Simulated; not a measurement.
# Timings for RbBr3: PBE and r²SCAN

The system is a crystal of composition RbBr3. A relaxation of cell and atoms at the r²SCAN level (8 atoms, 6×6×6 k mesh) took 3.8 min, on 1 thread of a virtual AMD Turin (Zen 5).

Starting cell: 8 atoms, space group P6_3/mmc, edges of 7.249, 7.249 and 5.819 Å, angles of 90°, 90° and 120°, 33.10 Å³ per atom. Relaxations of cell and atoms, run with an electronic-structure code. Settings: a 6×6×6 k mesh; no spin polarisation.

| Method | Basis | Relaxed volume (Å³/atom) | Gap (eV) | Wall time | Hardware |
| --- | --- | --- | --- | --- | --- |
| PBE | PAW, 420 eV | 36.32 | none | 4.4 min | 1 thread, Arm Neoverse V2 |
| r²SCAN | PAW, 500 eV | 32.98 | none | 3.8 min | 1 thread, virtual AMD Turin (Zen 5) |

No ratio is drawn from the two times, since the runs differ in hardware and settings.

The r²SCAN run was launched with `dft run input.yaml --threads 1 --pin off --max-ram 3072MiB --backend cpu --events-out ev --progress --plain --runs-dir out`.

Times are wall-clock times, each measured once on a shared host, where other jobs can slow it. The program was a development build of December 2026, and later builds may differ in speed. Results belong to these settings; their convergence is not shown here.
